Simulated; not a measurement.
# How long does r²SCAN take for SnGeNH6Cl?

SnGeNH6Cl has 10 atoms, and is taken here as neutral and with spin multiplicity 1. A run at the r²SCAN-D4/def2-SVP level (120 basis functions) took 1.7 s, on 2 threads of an Intel Xeon 6975P-C (Granite Rapids). Every run below took under ten seconds.

Neighbour distances include: Sn–Ge 2.74 Å, Sn–Cl 2.36 Å, Sn–N 2.57 Å, Sn–H 1.91 Å. Single points, computed with an electronic-structure code. Hardware for each run: 2 threads of an Intel Xeon 6975P-C (Granite Rapids).

| Method | Basis | Energy (hartree) | HOMO–LUMO gap (eV) | Wall time | Notes |
| --- | --- | --- | --- | --- | --- |
| r²SCAN-D4 | def2-SVP (120 functions) | −2809.45553 | 3.23 | 1.7 s | no search from other starts; core potential |
| HF | STO-3G (65 functions) | −8526.84646 | – | 0.62 s |  |

No cost ratio is given, since the runs differ in settings.

The r²SCAN-D4/def2-SVP run was launched with `dft run input.yaml --threads 2 --pin off --max-ram 4350MiB --events-out events.jsonl --progress --plain --runs-dir runs`.

Each time is the wall time of a single run on a shared host, where other jobs can slow it. The times of the program are those of a development build of December 2026. Unless noted, its times include a search for a lower state from other starts. The results hold for the settings shown, and need not be converged.
